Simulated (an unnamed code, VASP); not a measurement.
# CsAuCl4: results and run times by method

The system is a crystal of composition CsAuCl4. A relaxation of cell and atoms at the r²SCAN+rVV10 level (6 atoms, 4×4×4 k mesh) needed 77 min in VASP, with 1 MPI rank on an Intel Xeon.

Starting cell: 6 atoms, space group I-4m2, edges of 6.991 Å, angles of 110.8°, 110.8° and 106.8°, 43.77 Å³ per atom. Relaxation of cell and atoms, computed with VASP 6.6.1. Settings: plane waves to 550 eV with PAW (Au, Cl, Cs_sv); a 4×4×4 k mesh; no spin polarisation. r²SCAN+rVV10 took 77 min with 1 MPI rank on an Intel Xeon. Result: relaxed volume 42.56 Å³/atom, gap 2.16 eV.

The time of r²SCAN+rVV10 includes a first relaxation with PBE, which took 10 min.

Starting cell: 6 atoms, space group P1, edges of 6.895, 6.971 and 7.057 Å, angles of 112.3°, 109.8° and 106.8°, 43.22 Å³ per atom. Relaxation of cell and atoms, run with the unnamed code. Settings: plane waves to 420 eV with PAW; a 4×4×4 k mesh; no spin polarisation. PBEsol result: relaxed volume 43.76 Å³/atom, gap 2.00 eV.

Each step of the r²SCAN+rVV10 run was launched with `mpirun -np 1 vasp_std > vasp.out`.

Each time is the wall time of a single run on a host shared with other jobs, which makes it rough. The unnamed code was a development build of December 2026. Gaps are read on the k mesh, which can miss the band edges. The results hold for the settings shown, and need not be converged.
